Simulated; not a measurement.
# How long does HSE06 take for Si54O108F?

The system is a supercell of composition Si54O108F with a charge of +1 per cell. A run at the HSE06 level (163 atoms, 1×1×1 shifted k mesh) took 1.9 min, on one NVIDIA GB200 GPU and 8 threads of an Arm Neoverse V2.

Cell: 163 atoms, edges of 14.852, 14.852 and 10.886 Å, angles of 90°, 90° and 120°, 12.76 Å³ per atom. Single point with forces, populations and analysis of states, computed with an electronic-structure code. Settings: plane waves to 420 eV with PAW; a 1×1×1 shifted k mesh; no spin polarisation; symmetry off. HSE06 took 1.9 min on one NVIDIA GB200 GPU and 8 threads of an Arm Neoverse V2. Result: gap 0.14 eV, largest force 0.809 eV/Å.

The forces show that the atoms are well away from equilibrium.

Starting cell: 163 atoms, edges of 14.852, 14.852 and 10.886 Å, angles of 90°, 90° and 120°, 12.76 Å³ per atom. Its atoms' positions may differ from those above. Relaxation of the atoms, run with an electronic-structure code. Further output: populations. Settings: plane waves to 420 eV with PAW; a 1×1×1 shifted k mesh; no spin polarisation; symmetry off. PBEsol took 27 s on one NVIDIA GB200 GPU and 8 threads of an Arm Neoverse V2. Result: gap 0.05 eV.

The HSE06 run was launched with `dft run in.yaml --threads 8 --pin off --max-ram 118750MiB --runs-dir r --events-out ev --progress --plain --backend cuda --devices 0, --max-vram 170GiB`.

Each time is the wall time of a single run on a shared host, where other jobs can slow it. Other jobs may have used the GPU too. The program was a development build of December 2026, and later builds may differ in speed. Gaps lie between the cell's highest filled and lowest empty level on the k mesh. The results hold for the settings shown, and need not be converged.
